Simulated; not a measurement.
# The cost of calculations on GaPNH2F2

GaPNH2F2 (SMILES [F][Ga]([F])[NH][PH]) has 7 atoms, and is taken here as neutral and with spin multiplicity 2. A run at the r²SCAN-D4/def2-SVP level (102 basis functions) took 1.5 s, on 2 threads of an AMD EPYC 9R45 (Zen 5). Every run below took under ten seconds.

Neighbour distances include: Ga–F 1.84 to 1.85 Å, Ga–N 2.23 Å, P–N 1.59 Å, P–H 1.42 Å. Single points, computed with an electronic-structure code. Settings: unrestricted. Hardware for each run: 2 threads of an AMD EPYC 9R45 (Zen 5).

| Method | Basis | Energy (hartree) | Wall time | Notes |
| --- | --- | --- | --- | --- |
| r²SCAN-D4 | def2-SVP (102 functions) | −2521.17382 | 1.5 s | no search from other starts |
| HF | STO-3G (44 functions) | −2488.73661 | 3.9 s |  |

No cost ratio is given, since the runs differ in settings. ⟨S²⟩ of the unrestricted determinant reaches 2.18, against 0.75 for a pure spin state.

The r²SCAN-D4/def2-SVP run was launched with `dft run input.yaml --threads 2 --pin off --max-ram 4350MiB --events-out events.jsonl --progress --plain --runs-dir runs`.

Times are wall-clock times, each measured once on a host shared with other jobs, which makes it rough. The times of the program are those of a development build of December 2026. Unless noted, its times include a search for a lower state from other starts. Results belong to these settings; their convergence is not shown here.
